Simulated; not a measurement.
# How long does HSE06 take for Ba7Ti8SiO24?

The system is a supercell of composition Ba7Ti8SiO24 with a charge of +2 per cell. A run at the HSE06 level (40 atoms, 1×1×1 shifted k mesh) finished in 89 s, on 7 threads of an Arm Neoverse V2. Every run below took under five minutes.

Starting cell: 40 atoms, edges of 7.940 Å, angles of 90°, 12.52 Å³ per atom. Relaxation of the atoms, run with an electronic-structure code. Further output: populations. Settings: plane waves to 420 eV with PAW; a 1×1×1 shifted k mesh; no spin polarisation; symmetry off. PBEsol took 70 s on 7 threads of an Arm Neoverse V2. Result: gap 2.69 eV.

Cell: 40 atoms, edges of 7.940 Å, angles of 90°, 12.52 Å³ per atom. Its atoms' positions may differ from those above. Single point with forces, populations and analysis of states, computed with an electronic-structure code. Settings: plane waves to 420 eV with PAW; a 1×1×1 shifted k mesh; no spin polarisation; symmetry off. HSE06 took 89 s on 7 threads of an Arm Neoverse V2. Result: gap 4.26 eV, largest force 0.411 eV/Å.

The HSE06 run was launched with `dft run in.yaml --threads 7 --pin off --max-ram 13300MiB --runs-dir r --events-out ev --progress --plain`.

Each time is the wall time of a single run on a shared host, where other jobs can slow it. The program was a development build of December 2026, and later builds may differ in speed. Gaps lie between the cell's highest filled and lowest empty level on the k mesh. The 1×1×1 mesh is coarse, and a denser one would cost more. Results belong to these settings; their convergence is not shown here.
